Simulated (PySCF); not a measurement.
# C4H11NO2Si: results and run times by method

C4H11NO2Si (SMILES CNC(=O)C(C)O[SiH3]) has 19 atoms, and is taken here as neutral and with spin multiplicity 1. An NMR calculation at the PBE0/pcSseg-1 level (198 basis functions) needed 31 s in PySCF, on 1 thread of an Arm Neoverse V1.

Neighbour distances include: Si–O 1.64 Å, C–O 1.21 to 1.38 Å, C–N 1.34 to 1.44 Å, C–C 1.53 to 1.54 Å. NMR calculations with field gradients, computed with PySCF 2.14.0 (with in-house routines). Settings: density fitting. Each one ran with 1 thread of an Arm Neoverse V1.
- OPBE (6-311G**, 218 functions): 56 s; mean C shielding 120.3 ppm, mean H shielding 28.53 ppm, HOMO–LUMO gap 5.43 eV
- PBE0 (pcSseg-1, 198 functions): 31 s; mean C shielding 111.6 ppm, mean H shielding 28.35 ppm, HOMO–LUMO gap 7.89 eV
- WP04 (def2-SVPD, 258 functions): 46 s; mean C shielding 113.8 ppm, mean H shielding 28.93 ppm, HOMO–LUMO gap 6.66 eV

No ratio to OPBE/6-311G** is drawn for PBE0/pcSseg-1 or WP04/def2-SVPD, since the runs differ in settings.

Each time is the wall time of a single run on a shared host, where other jobs can slow it. Results belong to these settings; their convergence is not shown here.
